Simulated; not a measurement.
What PBE and CCSD(T) cost for SiN2H7Cl

SiN2H7Cl has 11 atoms, and is taken here as neutral and with spin multiplicity 1. A run at the CCSD(T)/def2-TZVPP level (244 basis functions) took 1.8 min, on 4 threads of an Intel Xeon at 2.5 GHz. Every run below took under five minutes.

Neighbour distances: Si–N 1.68 to 1.87 Å, Si–H 1.47 to 1.50 Å, N–H 1.01 to 1.08 Å. No bond of normal length joins SiN2H7 and Cl, which come within 1.90 Å. The geometry comes from a search for a transition state. Single points, computed with an electronic-structure code. Each run used 4 threads of an Intel Xeon at 2.5 GHz.

Method     Basis                       Energy (hartree)  Correlation energy (hartree)  HOMO–LUMO gap (eV)  Wall time  Notes
BLYP-D4    def2-TZVPP (244 functions)  −863.51163        –                             –                   3.1 s
PBE-D4     def2-TZVPP (244 functions)  −863.07573        –                             –                   3.2 s
B97M-V     def2-TZVPP (244 functions)  −863.33559        –                             –                   10 s
r²SCAN-D4  def2-TZVPP (244 functions)  −863.43276        –                             –                   5.5 s
HF         STO-3G (35 functions)       −851.74452        –                             –                   0.25 s
B3LYP-D4   def2-TZVPP (244 functions)  −863.60678        –                             –                   4.3 s
PBE0-D4    def2-TZVPP (244 functions)  −863.15184        –                             6.74                4.8 s
ωB97M-V    def2-TZVPP (244 functions)  −863.44995        –                             –                   11 s
B2PLYP     def2-TZVPP (244 functions)  −863.20726        –                             –                   8.5 s      12 frozen orbitals
MP2        def2-QZVPP (464 functions)  −862.41289        −0.84159                      –                   35 s       12 frozen orbitals
RPA@PBE    def2-TZVPP (244 functions)  −862.78686        −1.29584                      –                   7.5 s      12 frozen orbitals
CCSD(T)    def2-TZVPP (244 functions)  −862.40008        −0.85707                      –                   1.8 min    12 frozen orbitals

At the same numerical settings on the same kind of machine, B2PLYP/def2-TZVPP took about 2.7 times as long as PBE-D4/def2-TZVPP, RPA@PBE/def2-TZVPP about 2.4 times and CCSD(T)/def2-TZVPP about 34 times. No ratio to PBE-D4/def2-TZVPP is drawn for MP2/def2-QZVPP, since the runs differ in settings.

The CCSD(T)/def2-TZVPP run was launched with:
    dft run in.yaml --threads 4 --pin off --events-out ev --progress --plain --max-ram 9574MiB

Times are wall-clock times, each measured once on a host shared with other jobs, which makes it rough. The times of the program are those of a development build of December 2026. Unless noted, its times include a search for a lower state from other starts. The results hold for the settings shown, and need not be converged.
